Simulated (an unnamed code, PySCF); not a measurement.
# What r²SCAN cost for C4H2BrNO3

C4H2BrNO3 (SMILES O=C(O)c1oncc1Br) has 11 atoms, and is taken here as neutral and with spin multiplicity 1.

Neighbour distances include: C–Br 1.86 Å, N–O 1.34 Å, C–O 1.20 to 1.34 Å, C–N 1.30 Å. Single points, computed with the unnamed code. Each run used 4 threads of an Arm Neoverse V1.
- r²SCAN-D4 (def2-SVP, 154 functions; no search from other starts): 3.0 s; energy −3007.29675 hartree
- HF (STO-3G, 60 functions): 0.45 s; energy −2970.65947 hartree

No cost ratio is given, since the runs differ in settings.

Neighbour distances include: C–Br 1.86 Å, N–O 1.34 Å, C–O 1.20 to 1.34 Å, C–N 1.30 Å. NMR calculation, computed with PySCF 2.14.0 (with in-house routines). Settings: pcSseg-1 (187 functions); density fitting; PBE0. Result: mean C shielding 33.2 ppm, mean H shielding 24.17 ppm, HOMO–LUMO gap 5.70 eV.

The r²SCAN-D4/def2-SVP run was launched with `dft run input.yaml --threads 4 --pin off --max-ram 7830MiB --events-out events.jsonl --progress --plain --runs-dir runs`.

Times are wall-clock times, each measured once on a host shared with other jobs, which makes it rough. The times of the unnamed code are those of a development build of December 2026. Unless noted, its times include a search for a lower state from other starts. Results belong to these settings; their convergence is not shown here.
